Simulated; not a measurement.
C2H2ClFGe at 11 levels of theory: results, times and hardware

C2H2ClFGe (SMILES F[C]1=[C](Cl)[GeH2]1) has 7 atoms, and is taken here as neutral and with spin multiplicity 1. A run at the CCSD(T)/def2-TZVPP level (211 basis functions) needed 88 s, on 4 threads of an Arm Neoverse V2. Every run below took under five minutes.

Neighbour distances include: Ge–C 1.91 to 1.93 Å, C–Cl 1.70 Å, C–F 1.32 Å, C–C 1.32 Å. Single points, run with an electronic-structure code. Each run used 4 threads of an Arm Neoverse V2.

Method      Basis                       Energy (hartree)  Correlation energy (hartree)  HOMO–LUMO gap (eV)  Dipole (D)  Wall time  Notes
LDA         def2-TZVPP (211 functions)  −2708.47385       –                             4.65                –           0.85 s
revPBE-D4   def2-TZVPP (211 functions)  −2714.17344       –                             4.72                –           1.4 s
B97M-V      def2-TZVPP (211 functions)  −2713.91025       –                             5.13                –           5.5 s
r²SCAN-D4   def2-TZVPP (211 functions)  −2714.32499       –                             5.08                1.92        3.5 s      also forces
HSE06-D4    def2-TZVPP (211 functions)  −2713.83815       –                             5.94                –           2.5 s
PBE0-D4     def2-TZVPP (211 functions)  −2713.85347       –                             6.71                –           2.1 s
r²SCAN0-D4  def2-TZVPP (211 functions)  −2714.27514       –                             6.95                –           3.8 s
B2PLYP      def2-TZVPP (211 functions)  −2713.82727       –                             –                   –           4.0 s      17 frozen orbitals
MP2         def2-QZVPP (390 functions)  −2712.56138       −1.32290                      –                   –           14 s       17 frozen orbitals
RPA@PBE     def2-TZVPP (211 functions)  −2712.65008       −1.55251                      –                   –           3.2 s      17 frozen orbitals
CCSD(T)     def2-TZVPP (211 functions)  −2712.23994       −1.06372                      –                   –           88 s       17 frozen orbitals

At the same numerical settings on the same kind of machine, B2PLYP/def2-TZVPP took about 2.8 times as long as revPBE-D4/def2-TZVPP, RPA@PBE/def2-TZVPP about 2.3 times and CCSD(T)/def2-TZVPP about 63 times. No ratio to revPBE-D4/def2-TZVPP is drawn for r²SCAN-D4/def2-TZVPP or MP2/def2-QZVPP, since the runs differ in settings.

Each time is the wall time of a single run on a shared host, where other jobs can slow it. The program was a development build of December 2026, and later builds may differ in speed. Unless noted, its times include a search for a lower state from other starts. Results belong to these settings; their convergence is not shown here.
